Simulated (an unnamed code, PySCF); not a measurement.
CH3CuF: results and run times by method

CH3CuF has 6 atoms, and is taken here with a charge of +1 and with spin multiplicity 1. A run at the CCSD(T)/def2-TZVPPD level (195 basis functions) took 28 s in the unnamed code, on 4 threads of an AMD EPYC 7R43 (Zen 3).

Neighbour distances: Cu–F 1.98 Å, C–F 1.44 Å, C–H 1.09 Å. Single points, computed with the unnamed code. Hardware for each run: 4 threads of an AMD EPYC 7R43 (Zen 3).

Method     Basis                        Energy (hartree)  Correlation energy (hartree)  HOMO–LUMO gap (eV)  Wall time  Notes
PBE-D4     def2-TZVPPD (195 functions)  −1779.64625       –                             –                   1.1 s
revPBE-D4  def2-TZVPPD (195 functions)  −1779.90684       –                             –                   1.2 s
B97M-V     def2-TZVPPD (195 functions)  −1779.66447       –                             –                   4.5 s
r²SCAN-D4  def2-TZVPPD (195 functions)  −1779.95969       –                             –                   2.1 s
HF         STO-3G (31 functions)        −1757.32513       –                             –                   0.75 s
HSE06-D4   def2-TZVPPD (195 functions)  −1779.65275       –                             –                   1.8 s
PBE0-D4    def2-TZVPPD (195 functions)  −1779.66188       –                             5.63                1.8 s
ωB97M-V    def2-TZVPPD (195 functions)  −1779.91463       –                             –                   4.7 s
B2PLYP     def2-TZVPPD (195 functions)  −1779.68623       –                             –                   5.5 s      11 frozen orbitals
MP2        def2-QZVPPD (328 functions)  −1778.82299       −0.95228                      –                   8.5 s      11 frozen orbitals
CCSD(T)    def2-TZVPPD (195 functions)  −1778.70275       −0.87860                      –                   28 s       11 frozen orbitals

At the same numerical settings on the same kind of machine, ωB97M-V/def2-TZVPPD took about 4.3 times as long as PBE-D4/def2-TZVPPD, B2PLYP/def2-TZVPPD about 5.0 times and CCSD(T)/def2-TZVPPD about 25 times. No ratio to PBE-D4/def2-TZVPPD is drawn for MP2/def2-QZVPPD, since the runs differ in settings.

Another geometry was used too. Neighbour distances: Cu–F 1.96 Å, C–F 1.43 Å, C–H 1.10 Å. Single points, computed with PySCF 2.14.0 (with in-house routines). Settings: def2-TZVP (125 functions); density fitting. Hardware for each run: 1 thread of an Arm Neoverse N1.

Method            Energy (hartree)  HOMO–LUMO gap (eV)
PBE-D3(BJ)        −1779.64291       2.35
r²SCAN-D3(BJ)     −1779.95609       2.86
CAM-B3LYP-D3(BJ)  −1780.10795       8.19

The CCSD(T)/def2-TZVPPD run was launched with:
    dft run in.yaml --threads 4 --pin off --events-out ev --progress --plain --max-ram 9574MiB

Each time is the wall time of a single run on a shared host, where other jobs can slow it. The unnamed code was a development build of December 2026, and later builds may differ in speed. Unless noted, its times include a search for a lower state from other starts. The results hold for the settings shown, and need not be converged.
